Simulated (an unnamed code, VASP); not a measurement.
# How long does r²SCAN take for PdSb2N4?

The system is a crystal of composition PdSb2N4. A relaxation of cell and atoms at the r²SCAN+rVV10 level (7 atoms, 4×4×8 k mesh) finished in 47 s in the unnamed code, on 4 threads of an Arm Neoverse V1.

Starting cell: 7 atoms, space group P4/mmm, edges of 5.565, 5.565 and 2.953 Å, angles of 90°, 13.07 Å³ per atom. Relaxation of cell and atoms, run with the unnamed code. Further output: fields on a grid. Settings: plane waves to 500 eV with PAW; a 4×4×8 k mesh; no spin polarisation. r²SCAN+rVV10 took 47 s on 4 threads of an Arm Neoverse V1. Result: relaxed volume 13.05 Å³/atom, no gap.

The cell is the same as at the start above. Single point with forces and stress, computed with VASP 6.6.1. Settings: plane waves to 600 eV with PAW (N, Pd, Sb); a 4×4×6 k mesh; no spin polarisation; PBEsol. Result: no gap, pressure −0.7 GPa, largest force 0.007 eV/Å.

The r²SCAN+rVV10 run was launched with `dft run input.yaml --threads 4 --pin off --max-ram 4608MiB --backend cpu --events-out ev --progress --plain --runs-dir out`.

Times are wall-clock times, each measured once on a host shared with other jobs, which makes it rough. The times of the unnamed code are those of a development build of December 2026. Results belong to these settings; their convergence is not shown here.
